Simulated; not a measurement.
# Timings for CH4BrO: PBE, CCSD(T) and more

CH4BrO (SMILES CO.[Br-]) has 7 atoms, and is taken here with a charge of −1 and with spin multiplicity 1. A run at the CCSD(T)/def2-TZVPPD level (202 basis functions) needed 15 s, on 4 threads of an Intel Xeon 6975P-C (Granite Rapids). Every run below took under a minute.

Neighbour distances: C–O 1.40 Å, O–H 0.99 Å, C–H 1.10 Å. No bond of normal length joins Br and CH4O, which come within 2.27 Å. Single points, computed with an electronic-structure code. Each one ran with 4 threads of an Intel Xeon 6975P-C (Granite Rapids).

| Method | Basis | Energy (hartree) | Correlation energy (hartree) | HOMO–LUMO gap (eV) | Wall time | Notes |
| --- | --- | --- | --- | --- | --- | --- |
| BLYP-D4 | def2-TZVPPD (202 functions) | −2690.02922 | – | – | 0.80 s |  |
| PBE-D4 | def2-TZVPPD (202 functions) | −2689.51044 | – | – | 0.65 s |  |
| B97M-V | def2-TZVPPD (202 functions) | −2689.54370 | – | – | 2.6 s |  |
| r²SCAN-D4 | def2-TZVPPD (202 functions) | −2689.95378 | – | – | 1.2 s |  |
| HF | STO-3G (32 functions) | −2658.11255 | – | – | 0.10 s |  |
| HSE06-D4 | def2-TZVPPD (202 functions) | −2689.60392 | – | – | 1.1 s |  |
| PBE0-D4 | def2-TZVPPD (202 functions) | −2689.60586 | – | 5.39 | 0.95 s |  |
| ωB97M-V | def2-TZVPPD (202 functions) | −2689.83662 | – | – | 2.6 s |  |
| B2PLYP | def2-TZVPPD (202 functions) | −2689.56285 | – | – | 1.8 s | 11 frozen orbitals |
| MP2 | def2-QZVPPD (359 functions) | −2688.72304 | −1.07201 | – | 6.0 s | 11 frozen orbitals |
| CCSD(T) | def2-TZVPPD (202 functions) | −2688.36864 | −0.77123 | – | 15 s | 11 frozen orbitals |

On like hardware and at like settings, ωB97M-V/def2-TZVPPD took about as long as B97M-V/def2-TZVPPD, B2PLYP/def2-TZVPPD about 0.67 times as long and CCSD(T)/def2-TZVPPD about 5.6 times as long. A ratio under one can come from fewer iterations or a quieter host. No ratio to B97M-V/def2-TZVPPD is drawn for PBE0-D4/def2-TZVPPD or MP2/def2-QZVPPD, because of different settings or a very short run.

The CCSD(T)/def2-TZVPPD run was launched with `dft run in.yaml --threads 4 --pin off --events-out ev --progress --plain --max-ram 9574MiB`.

Each time is the wall time of a single run on a host shared with other jobs, which makes it rough. The times of the program are those of a development build of December 2026. Unless noted, its times include a search for a lower state from other starts. The results hold for the settings shown, and need not be converged.
